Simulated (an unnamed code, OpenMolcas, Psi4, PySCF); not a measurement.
SnH2F2 at 15 levels of theory: results, times and hardware

SnH2F2 (SMILES [F][SnH2][F]) has 5 atoms, and is taken here as neutral and with spin multiplicity 1. A run at the CCSD(T)/def2-SVP level (64 basis functions) needed 11 s in the unnamed code, on 1 thread of an Intel Xeon Platinum 8259CL (Cascade Lake).

Neighbour distances: Sn–F 1.91 Å, Sn–H 1.69 Å. Single points, run with the unnamed code. Settings: def2-SVP (64 functions); core potential. Each run used 1 thread of an Intel Xeon Platinum 8259CL (Cascade Lake).

Method    Energy (hartree)  Correlation energy (hartree)  HOMO–LUMO gap (eV)  Wall time  Notes
PBE       −414.85448        –                             6.37                3.9 s
SVWN5     −413.43249        –                             6.25                4.5 s
r²SCAN    −415.04788        –                             7.13                6.9 s
HF        −413.25644        –                             15.89               2.8 s
B3LYP     −415.12417        –                             8.44                5.1 s
PBE0      −414.86448        –                             9.06                5.4 s
ωB97M-V   −414.94454        –                             13.28               45 s
PBE-QIDH  −414.52380        –                             –                   9.3 s      6 frozen orbitals
MP2       −413.74629        −0.48985                      –                   3.9 s      6 frozen orbitals
RPA@PBE   −413.96228        −0.75496                      –                   7.5 s      6 frozen orbitals
CCSD(T)   −413.77118        −0.51473                      –                   11 s       6 frozen orbitals

At the same numerical settings on the same kind of machine, PBE-QIDH took about 2.4 times as long as PBE, MP2 about as long and RPA@PBE about 1.9 times. No ratio to PBE is drawn for CCSD(T), since the runs differ in settings. MP2 gives 95 % of the correlation energy of CCSD(T).

The geometry is the same as above. Single points, computed with Psi4 1.11. Settings: def2-SVP (64 functions); core potential. Hardware for each run: 1 thread of an Intel Xeon at 2.5 GHz (Skylake/Cascade Lake).

Method     Energy (hartree)  Correlation energy (hartree)  HOMO–LUMO gap (eV)  Dipole (D)  Notes
PBE        −414.85451        –                             6.37                3.08        also forces
TPSS       −414.98152        –                             6.72                3.08        also forces
HF         −413.25644        –                             15.89               3.94        also forces
CAM-B3LYP  −414.98860        –                             11.51               3.41        also forces
B2PLYP     −414.63050        –                             –                   –           6 frozen orbitals; density fitting for correlation
MP2        −413.74629        −0.48985                      –                   –           6 frozen orbitals
MP3        −413.75035        −0.49391                      –                   –           6 frozen orbitals
CCSD(T)    −413.77118        −0.51473                      –                   –           6 frozen orbitals

MP2 gives 95 % of the correlation energy of CCSD(T).

The geometry is the same as above. Single points, run with PySCF 2.14.0. Settings: def2-SVP (64 functions); core potential.

Method   Energy (hartree)  Correlation energy (hartree)  HOMO–LUMO gap (eV)  Dipole (D)  Hardware                                               Notes
PBE      −414.85448        –                             6.37                3.08        1 thread, Arm Neoverse V1
r²SCAN   −415.04788        –                             7.13                3.30        1 thread, Arm Neoverse V1
HF       −413.25644        –                             15.89               3.94        1 thread, Intel Xeon Platinum 8488C (Sapphire Rapids)  also forces
PBE0     −414.86448        –                             9.06                3.40        1 thread, Arm Neoverse V1
B2PLYP   −414.63049        –                             –                   –           1 thread, Arm Neoverse V1                              6 frozen orbitals
MP2      −413.74629        −0.48985                      –                   –           1 thread, Arm Neoverse V1                              6 frozen orbitals
CCSD(T)  −413.77118        −0.51473                      –                   –           1 thread, Arm Neoverse V1                              6 frozen orbitals

MP2 gives 95 % of the correlation energy of CCSD(T).

The geometry is the same as above. Single points, run with OpenMolcas 26.06. Settings: def2-SVP (64 functions); core potential. Hardware for each run: 1 thread of an Arm Neoverse V2.

Method   Energy (hartree)  Correlation energy (hartree)  HOMO–LUMO gap (eV)  Dipole (D)  Notes
PBE      −414.85448        –                             6.37                3.08        also forces
r²SCAN   −415.04784        –                             7.13                3.30        also forces
HF       −413.25644        –                             15.89               3.94        also forces
B3LYP    −415.12418        –                             8.44                3.32        also forces
B2PLYP   −414.63049        –                             –                   –           6 frozen orbitals
MP2      −413.74629        −0.48985                      –                   –           6 frozen orbitals
CCSD(T)  −413.77118        −0.51473                      –                   –           6 frozen orbitals

MP2 gives 95 % of the correlation energy of CCSD(T).

The CCSD(T) (unnamed code) run was launched with:
    dft run molecule.yaml --threads 1 --pin off --max-ram 3480MiB --events-out events.jsonl --progress --plain --runs-dir runs

Each time is the wall time of a single run on a shared host, where other jobs can slow it. The unnamed code was a development build of December 2026, and later builds may differ in speed. Unless noted, its times include a search for a lower state from other starts. The results hold for the settings shown, and need not be converged.
